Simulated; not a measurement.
# The cost of calculations on Na6

Na6 has 6 atoms, and is taken here as neutral and with spin multiplicity 3, which need not be its ground state. A run at the PBE0/def2-TZVP level (192 basis functions) took 28 s, on 4 threads of an Arm Neoverse V2. Every run below took under a minute.

Neighbour distances: Na–Na 3.40 to 3.62 Å. Single points, computed with an electronic-structure code. Settings: def2-TZVP (192 functions); unrestricted; no search from other starts. Each one ran with 4 threads of an Arm Neoverse V2.

| Method | Energy (hartree) | Wall time | Notes |
| --- | --- | --- | --- |
| PBE | −973.05900 | 14 s | started from an earlier run |
| r²SCAN | −973.55212 | 38 s | started from an earlier run |
| PBE0 | −973.13802 | 28 s |  |

No ratio to PBE is drawn for r²SCAN or PBE0, because of different settings or a start from an earlier run. ⟨S²⟩ of the unrestricted determinant reaches 2.22, against 2.00 for a pure spin state.

The PBE0 run was launched with `dft run in.yaml --threads 4 --pin off --events-out ev --progress --plain --max-ram 3916MiB`.

Each time is the wall time of a single run on a host shared with other jobs, which makes it rough. The program was a development build of December 2026, and later builds may differ in speed. The results hold for the settings shown, and need not be converged.
